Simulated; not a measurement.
# The cost of calculations on C3H11BSi

C3H11BSi (SMILES BC[SiH](C)C) has 16 atoms, and is taken here as neutral and with spin multiplicity 1. A run at the CCSD(T)/def2-SVP level (129 basis functions) finished in 7.8 s, on 2 threads of an Intel Xeon 6975P-C (Granite Rapids).

Neighbour distances include: Si–C 1.88 to 1.92 Å, B–C 1.54 Å, Si–H 1.50 Å, C–H 1.10 Å. Single points, computed with an electronic-structure code. Hardware for each run: 2 threads of an Intel Xeon 6975P-C (Granite Rapids).
- MP2 (def2-TZVPP, 320 functions; 9 frozen orbitals): 6.0 s; energy −434.46992 hartree, correlation energy −0.76584 hartree
- CCSD(T) (def2-SVP, 129 functions; 9 frozen orbitals): 7.8 s; energy −434.16181 hartree, correlation energy −0.71915 hartree

No ratio is drawn from the two times, since the runs differ in settings.

Another geometry was used too. Neighbour distances include: Si–C 1.90 to 1.93 Å, B–C 1.54 Å, Si–H 1.48 Å, C–H 1.09 Å. Single point, computed with an electronic-structure code. Settings: def2-SVP (129 functions); no search from other starts. r²SCAN-D4 took 1.2 s on 2 threads of an Intel Xeon 6975P-C (Granite Rapids). Result: energy −434.96389 hartree, HOMO–LUMO gap 5.75 eV.

The CCSD(T)/def2-SVP run was launched with `dft run input.yaml --threads 2 --pin off --max-ram 5220MiB --events-out events.jsonl --progress --plain --runs-dir runs`.

Each time is the wall time of a single run on a shared host, where other jobs can slow it. The times of the program are those of a development build of December 2026. Unless noted, its times include a search for a lower state from other starts. Results belong to these settings; their convergence is not shown here.
